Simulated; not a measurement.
# How long does r²SCAN take for KBi2?

The system is a crystal of composition KBi2. A relaxation of cell and atoms at the r²SCAN level (6 atoms, 8×8×8 k mesh) took 97 s, on 1 thread of an Arm Neoverse V2. Every run below took under five minutes.

Starting cell: 6 atoms, space group Fd-3m, edges of 6.716 Å, angles of 60°, 35.70 Å³ per atom. Relaxations of cell and atoms, run with an electronic-structure code. Settings: an 8×8×8 k mesh; no spin polarisation.
- PBE (plane waves to 420 eV with PAW): 88 s on 1 thread of an Arm Neoverse V1; relaxed volume 36.84 Å³/atom, no gap
- r²SCAN (plane waves to 500 eV with PAW): 97 s on 1 thread of an Arm Neoverse V2; relaxed volume 35.97 Å³/atom, no gap

No ratio is drawn from the two times, since the runs differ in hardware and settings.

The r²SCAN run was launched with `dft run input.yaml --threads 1 --pin off --max-ram 2560MiB --backend cpu --events-out ev --progress --plain --runs-dir out`.

Times are wall-clock times, each measured once on a host shared with other jobs, which makes it rough. The program was a development build of December 2026, and later builds may differ in speed. Results belong to these settings; their convergence is not shown here.
